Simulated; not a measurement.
# Timings for W18CS35: PBE, HSE06 and more

The system is a supercell of composition W18CS35 with a charge of −1 per cell. A run at the HSE06 level (54 atoms, 1×1×1 shifted k mesh) took 72 s, on one NVIDIA H100 GPU and 2 threads of an AMD EPYC 7R13 (Zen 3), building on an earlier run.

Cell: 54 atoms, edges of 9.381, 9.381 and 12.165 Å, angles of 90°, 90° and 120°, 17.17 Å³ per atom. Single points with forces, run with an electronic-structure code. Settings: a 1×1×1 shifted k mesh; spin-polarised; total moment held. Each one ran with one NVIDIA H100 GPU and 2 threads of an AMD EPYC 7R13 (Zen 3).

| Method | Basis | Gap (eV) | Largest force (eV/Å) | Net moment (μB) | Wall time | Notes |
| --- | --- | --- | --- | --- | --- | --- |
| LDA | PAW (an earlier set), 420 eV | 0.36 | 0.579 | 1.00 | 7.4 s |  |
| PBE | PAW (an earlier set), 550 eV | 0.52 | 0.022 | 1.00 | 2.6 s |  |
| r²SCAN | PAW (an earlier set), 500 eV | 0.88 | 0.355 | 1.00 | 6.7 s |  |
| HSE06 | PAW (an earlier set), 420 eV | – | 0.623 | – | 72 s | started from an earlier run; also populations, field gradients and analysis of states |

No ratio to PBE is drawn for r²SCAN or HSE06, since the runs differ in settings. At one k point in this cell, the results of HSE06 may be off.

Times are wall-clock times, each measured once on a shared host, where other jobs can slow it. Other jobs may have used the GPU too. The program was a development build of December 2026, and later builds may differ in speed. With spin, its times can include a search for a lower state. Gaps lie between the cell's highest filled and lowest empty level on the k mesh. The 1×1×1 mesh is coarse, and a denser one would cost more. The results hold for the settings shown, and need not be converged.
